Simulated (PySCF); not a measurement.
# CH10Si4: results and run times by method

CH10Si4 (SMILES C[SiH]1[SiH2][SiH2][SiH2]1) has 15 atoms, and is taken here as neutral and with spin multiplicity 1. An NMR calculation at the PBE0/pcSseg-1 level (163 basis functions) needed 30 s in PySCF, on 1 thread of an Arm Neoverse N1.

Neighbour distances: Si–Si 2.36 Å, Si–C 1.89 Å, Si–H 1.49 to 1.50 Å, C–H 1.10 Å. TDDFT calculation with polarisability, run with PySCF 2.14.0 (with in-house routines). Settings: def2-SVPD (196 functions); density fitting; continuum solvent, chloroform. ωB97X-D (6 singlets) took 43 s on 1 thread of an Arm Neoverse N1. Result: lowest singlet excitation 5.11 eV, HOMO–LUMO gap 9.79 eV.

The geometry is the same as above. NMR calculation with field gradients, computed with PySCF 2.14.0 (with in-house routines). Settings: pcSseg-1 (163 functions); density fitting; continuum solvent, chloroform. PBE0 took 30 s on 1 thread of an Arm Neoverse N1. Result: mean C shielding 193.1 ppm, mean H shielding 28.32 ppm, HOMO–LUMO gap 6.41 eV.

Times are wall-clock times, each measured once on a shared host, where other jobs can slow it. Results belong to these settings; their convergence is not shown here.
